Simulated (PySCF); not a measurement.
# C5H6FNO: results and run times by method

C5H6FNO (SMILES CC(C#N)C1OC1F) has 14 atoms, and is taken here as neutral and with spin multiplicity 1. An NMR calculation at the PBE0/pcSseg-1 level (166 basis functions) took 22 s in PySCF, on 1 thread of an Arm Neoverse V2.

Neighbour distances include: C–F 1.35 Å, C–O 1.37 to 1.41 Å, C–N 1.14 Å, C–C 1.45 to 1.53 Å. NMR calculations, computed with PySCF 2.14.0 (with in-house routines). Settings: pcSseg-1 (166 functions); density fitting. Each run used 1 thread of an Arm Neoverse V2.
- B97-2: 19 s; mean C shielding 123.1 ppm, mean H shielding 29.45 ppm, HOMO–LUMO gap 9.06 eV
- PBE0 (also field gradients and fields on a grid): 22 s; mean C shielding 123.0 ppm, mean H shielding 29.35 ppm, HOMO–LUMO gap 9.37 eV

No cost ratio is given, since the runs differ in settings.

Times are wall-clock times, each measured once on a host shared with other jobs, which makes it rough. Results belong to these settings; their convergence is not shown here.
